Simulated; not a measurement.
What PBE and CCSD(T) cost for C2H6O4Si

C2H6O4Si (SMILES C=CO[Si](O)(O)O) has 13 atoms, and is taken here as neutral and with spin multiplicity 1. A run at the CCSD(T)/def2-TZVPP level (312 basis functions) finished in 8.5 s, on one NVIDIA H100 GPU and 2 threads of an AMD EPYC 7R13 (Zen 3).

Neighbour distances include: Si–O 1.62 to 1.64 Å, C–O 1.36 Å, C–C 1.32 Å, O–H 0.96 Å. Single points, run with an electronic-structure code. Each run used one NVIDIA H100 GPU and 2 threads of an AMD EPYC 7R13 (Zen 3).

Method     Basis                       Energy (hartree)  Correlation energy (hartree)  HOMO–LUMO gap (eV)  Dipole (D)  Wall time  Notes
PBE-D4     def2-TZVPP (312 functions)  −670.01546        –                             5.28                0.98        2.9 s      also forces
r²SCAN-D4  def2-TZVPP (312 functions)  −670.36897        –                             5.82                0.98        3.3 s      also forces
B3LYP-D4   def2-TZVPP (312 functions)  −670.62248        –                             6.80                0.91        3.6 s      also forces
PBE0-D4    def2-TZVPP (312 functions)  −670.05087        –                             7.41                –           2.9 s
ωB97X-V    def2-TZVPP (312 functions)  −670.40886        –                             11.69               –           4.0 s
B2PLYP     def2-TZVPP (312 functions)  −670.20593        –                             –                   –           2.6 s      11 frozen orbitals
MP2        def2-QZVPP (592 functions)  −669.52008        −1.49239                      –                   –           5.5 s      11 frozen orbitals
CCSD(T)    def2-TZVPP (312 functions)  −669.46266        −1.46310                      –                   –           8.5 s      11 frozen orbitals

No ratio to PBE-D4/def2-TZVPP is drawn for the higher levels, because of different settings or a GPU on a shared host.

The CCSD(T)/def2-TZVPP run was launched with:
    dft run in.yaml --threads 2 --pin off --events-out ev --progress --plain --max-ram 22528MiB --backend cuda --devices 0, --max-vram 18GiB

Each time is the wall time of a single run on a shared host, where other jobs can slow it. Other jobs may have used the GPU too. The times of the program are those of a development build of December 2026. Unless noted, its times include a search for a lower state from other starts. Results belong to these settings; their convergence is not shown here.
